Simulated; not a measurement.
# Cd31InTe31: results and run times by method

The system is a supercell of composition Cd31InTe31 with a charge of +1 per cell. A run at the r²SCAN level (63 atoms, 1×1×1 shifted k mesh) finished in 28 s, on one NVIDIA H100 GPU and 4 threads of an AMD EPYC 7R13 (Zen 3). Every run below took under a minute.

Cell: 63 atoms, edges of 12.979 Å, angles of 90°, 34.70 Å³ per atom. Single point with forces, populations and analysis of states, run with an electronic-structure code. Settings: plane waves to 500 eV with PAW; a 1×1×1 shifted k mesh; no spin polarisation; symmetry off. r²SCAN took 28 s on one NVIDIA H100 GPU and 4 threads of an AMD EPYC 7R13 (Zen 3). Result: gap 2.15 eV, largest force 0.097 eV/Å.

Starting cell: 63 atoms, edges of 12.979 Å, angles of 90°, 34.70 Å³ per atom. Its atoms' positions may differ from those above. Relaxation of the atoms, computed with an electronic-structure code. Further output: populations. Settings: plane waves to 420 eV with PAW; a 1×1×1 shifted k mesh; no spin polarisation; symmetry off. PBEsol took 27 s on one NVIDIA H100 GPU and 4 threads of an AMD EPYC 7R13 (Zen 3). Result: gap 1.60 eV.

The r²SCAN run was launched with `dft run in.yaml --threads 4 --pin off --max-ram 61750MiB --runs-dir r --events-out ev --progress --plain --backend cuda --devices 0, --max-vram 37GiB`.

Times are wall-clock times, each measured once on a host shared with other jobs, which makes it rough. Other jobs may have used the GPU too. The times of the program are those of a development build of December 2026. Gaps lie between the cell's highest filled and lowest empty level on the k mesh. Results belong to these settings; their convergence is not shown here.
